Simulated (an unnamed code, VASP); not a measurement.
# What HSE06 cost for Zn2Ga3AlO8

The system is a periodic cell of composition Zn2Ga3AlO8. A run at the HSE06 level (56 atoms, 1×1×1 shifted k mesh) took 48 s in the unnamed code, on one NVIDIA H100 GPU and 2 threads of an AMD EPYC 7R13 (Zen 3).

Cell: 56 atoms, space group P1, edges of 8.278 Å, angles of 90°, 10.13 Å³ per atom. Single point with forces, populations, fields on a grid and analysis of states, run with the unnamed code. Settings: plane waves to 420 eV with PAW; a 1×1×1 shifted k mesh; no spin polarisation; symmetry off. HSE06 took 48 s on one NVIDIA H100 GPU and 2 threads of an AMD EPYC 7R13 (Zen 3). Result: gap 5.84 eV, largest force 0.273 eV/Å.

The cell is the same as above. Single point with forces and stress, run with VASP 6.6.1. Settings: plane waves to 520 eV with PAW (Al, Ga_d, O, Zn); a 1×1×1 shifted k mesh; no spin polarisation; symmetry off. PBEsol result: gap 3.96 eV, pressure 0.7 GPa, largest force 0.061 eV/Å.

The HSE06 run was launched with `dft run in.yaml --threads 2 --pin off --max-ram 30400MiB --runs-dir r --events-out ev --progress --plain --backend cuda --devices 0, --max-vram 18GiB`.

Each time is the wall time of a single run on a shared host, where other jobs can slow it. Other jobs may have used the GPU too. The unnamed code was a development build of December 2026, and later builds may differ in speed. Gaps are read on the k mesh, which can miss the band edges. The 1×1×1 mesh is coarse, and a denser one would cost more. The results hold for the settings shown, and need not be converged.
